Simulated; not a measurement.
# How long does RPA@PBE take for Co4Si3?

Co4Si3 has 7 atoms, and is taken here with a charge of +1 and with spin multiplicity 8, which need not be its ground state. A run at the RPA@PBE/def2-TZVP level (291 basis functions) finished in 48 s, on 4 threads of an Arm Neoverse V1, building on an earlier run.

Neighbour distances: Co–Co 2.31 to 2.46 Å, Co–Si 2.22 to 2.30 Å, Si–Si 2.47 Å. Single points, computed with an electronic-structure code. Settings: def2-TZVP (291 functions); unrestricted; no search from other starts; started from an earlier run. Hardware for each run: 4 threads of an Arm Neoverse V1.

| Method | Energy (hartree) | Correlation energy (hartree) | Wall time | Notes |
| --- | --- | --- | --- | --- |
| PBE-D4 | −6398.20884 | – | 33 s |  |
| r²SCAN-D4 | −6399.34838 | – | 3.2 min |  |
| HF | −6391.88281 | – | 5.2 min |  |
| PBE0-D4 | −6398.08931 | – | 11 min | also forces |
| B2PLYP | −6398.12195 | – | 5.3 min | 35 frozen orbitals |
| MP2 | −6394.28190 | −2.39909 | 5.5 min | 35 frozen orbitals |
| RPA@PBE | −6395.34030 | −4.52387 | 48 s | 35 frozen orbitals |

No ratio to PBE-D4 is drawn for the higher levels, because of different settings or a start from an earlier run. ⟨S²⟩ of the unrestricted determinant reaches 19.95, against 15.75 for a pure spin state.

The RPA@PBE run was launched with `dft run in.yaml --threads 4 --pin off --events-out ev --progress --plain --max-ram 6963MiB`.

Each time is the wall time of a single run on a host shared with other jobs, which makes it rough. The program was a development build of December 2026, and later builds may differ in speed. Results belong to these settings; their convergence is not shown here.
